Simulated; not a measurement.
# Timings for C4H5F3Se: HF and r²SCAN

C4H5F3Se (SMILES FC(F)(F)[Se]C1CC1) has 13 atoms, and is taken here as neutral and with spin multiplicity 1. A run at the r²SCAN-D4/def2-SVP level (155 basis functions) finished in 2.2 s, on 4 threads of an Arm Neoverse V1.

Neighbour distances: C–Se 1.95 to 1.97 Å, C–F 1.33 Å, C–C 1.49 to 1.50 Å, C–H 1.08 Å. Single points, run with an electronic-structure code. Hardware for each run: 4 threads of an Arm Neoverse V1.

| Method | Basis | Energy (hartree) | Wall time | Notes |
| --- | --- | --- | --- | --- |
| r²SCAN-D4 | def2-SVP (155 functions) | −2855.62676 | 2.2 s | no search from other starts |
| HF | STO-3G (58 functions) | −2820.18041 | 0.30 s |  |

No cost ratio is given, since the runs differ in settings.

The r²SCAN-D4/def2-SVP run was launched with `dft run input.yaml --threads 4 --pin off --max-ram 7830MiB --events-out events.jsonl --progress --plain --runs-dir runs`.

Each time is the wall time of a single run on a host shared with other jobs, which makes it rough. The program was a development build of December 2026, and later builds may differ in speed. Unless noted, its times include a search for a lower state from other starts. The results hold for the settings shown, and need not be converged.
